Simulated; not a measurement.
# What PBE and B3LYP cost for Sr2

Sr2 has 2 atoms, and is taken here as neutral and with spin multiplicity 1. A run at the B3LYP-D4/def2-QZVPP level (126 basis functions) took 2.0 s, on 2 threads of a virtual AMD Turin (Zen 5). Every run below took under ten seconds.

No bond of normal length joins Sr and Sr, which come within 5.13 Å. Single points, run with an electronic-structure code. Settings: def2-QZVPP (126 functions); core potential. Each run used 2 threads of a virtual AMD Turin (Zen 5).
- PBE-D4: 1.6 s; energy −61.37949 hartree
- r²SCAN-D4: 2.8 s; energy −61.38454 hartree
- B3LYP-D4: 2.0 s; energy −61.41777 hartree
- PBE0-D4: 1.7 s; energy −61.36554 hartree

At the same numerical settings on the same kind of machine, r²SCAN-D4 took about 1.7 times as long as PBE-D4, and PBE0-D4 about as long.

The B3LYP-D4 run was launched with `dft run input.yaml --threads 2 --pin off --max-ram 5120MiB --backend cpu --events-out ev --progress --plain --runs-dir out`.

Times are wall-clock times, each measured once on a host shared with other jobs, which makes it rough. The program was a development build of December 2026, and later builds may differ in speed. Unless noted, its times include a search for a lower state from other starts. Results belong to these settings; their convergence is not shown here.
